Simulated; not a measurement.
# What PBE0 and CCSD(T) cost for GaGeH3O

GaGeH3O has 6 atoms, and is taken here as neutral and with spin multiplicity 1. A run at the CCSD(T)/def2-TZVP level (145 basis functions) took 26 s, on 2 threads of an Intel Xeon Platinum 8259CL (Cascade Lake).

Neighbour distances include: Ga–Ge 2.97 Å, Ge–O 2.05 Å, Ga–O 2.02 Å, Ge–H 1.62 to 1.66 Å. Single points, computed with an electronic-structure code. Each one ran with 2 threads of an Intel Xeon Platinum 8259CL (Cascade Lake).

| Method | Basis | Energy (hartree) | Correlation energy (hartree) | HOMO–LUMO gap (eV) | Dipole (D) | Wall time | Notes |
| --- | --- | --- | --- | --- | --- | --- | --- |
| PBE0 | def2-TZVPD (175 functions) | −4078.34075 | – | 4.81 | 2.11 | 5.4 s | also forces |
| CCSD(T) | def2-TZVP (145 functions) | −4076.00571 | −0.73637 | – | – | 26 s | 19 frozen orbitals |

No ratio is drawn from the two times, since the runs differ in settings.

The CCSD(T)/def2-TZVP run was launched with `dft run input.yaml --threads 2 --pin off --max-ram 4350MiB --events-out events.jsonl --progress --plain --runs-dir runs`.

Times are wall-clock times, each measured once on a host shared with other jobs, which makes it rough. The program was a development build of December 2026, and later builds may differ in speed. Unless noted, its times include a search for a lower state from other starts. Results belong to these settings; their convergence is not shown here.
